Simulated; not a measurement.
# B2O: results and run times by method

B2O has 3 atoms, and is taken here as neutral and with spin multiplicity 3, which need not be its ground state. A run at the CCSDT(Q)/cc-pVTZ level (90 basis functions) took 79 s, on one NVIDIA H100 GPU and 2 threads of an AMD EPYC 7R13 (Zen 3). Every run below took under five minutes.

Neighbour distances: B–O 1.21 Å, B–B 1.62 Å. Single points, computed with an electronic-structure code. Settings: cc-pVTZ (90 functions); unrestricted.

| Method | Energy (hartree) | Correlation energy (hartree) | Wall time | Hardware | Notes |
| --- | --- | --- | --- | --- | --- |
| PBE | −124.67545 | – | 8.5 s | 1 × NVIDIA H100 + 2 threads, AMD EPYC 7R13 (Zen 3) |  |
| r²SCAN | −124.76991 | – | 10 s | 1 × NVIDIA H100 + 2 threads, AMD EPYC 7R13 (Zen 3) |  |
| HF | −124.18506 | – | 1.3 s | 1 thread, AMD EPYC 7R13 (Zen 3) |  |
| B3LYP | −124.84003 | – | 7.0 s | 1 × NVIDIA H100 + 2 threads, AMD EPYC 7R13 (Zen 3) |  |
| PBE0 | −124.67967 | – | 8.0 s | 1 × NVIDIA H100 + 2 threads, AMD EPYC 7R13 (Zen 3) |  |
| ωB97M-V | −124.79026 | – | 11 s | 1 × NVIDIA H100 + 2 threads, AMD EPYC 7R13 (Zen 3) |  |
| B2PLYP | −124.74001 | – | 12 s | 1 × NVIDIA H100 + 2 threads, AMD EPYC 7R13 (Zen 3) | 3 frozen orbitals |
| RPA@PBE | −124.75048 | −0.59736 | 16 s | 1 × NVIDIA H100 + 2 threads, AMD EPYC 7R13 (Zen 3) | 3 frozen orbitals |
| CCSD(T) | −124.56989 | −0.38482 | 23 s | 1 × NVIDIA H100 + 2 threads, AMD EPYC 7R13 (Zen 3) | 3 frozen orbitals |
| CCSDT(Q) | −124.57196 | −0.38690 | 79 s | 1 × NVIDIA H100 + 2 threads, AMD EPYC 7R13 (Zen 3) | 3 frozen orbitals |

No ratio to PBE is drawn for the higher levels, because of searches for a lower state. CCSDT(Q) lies 2.07 millihartree below CCSD(T).

The CCSDT(Q) run was launched with `dft run in.yaml --threads 2 --pin off --events-out ev --progress --plain --max-ram 24576MiB --backend cuda --devices 0, --max-vram 18GiB`.

Times are wall-clock times, each measured once on a host shared with other jobs, which makes it rough. Other jobs may have used the GPU too. The program was a development build of December 2026, and later builds may differ in speed. Unless noted, its times include a search for a lower state from other starts. Results belong to these settings; their convergence is not shown here.
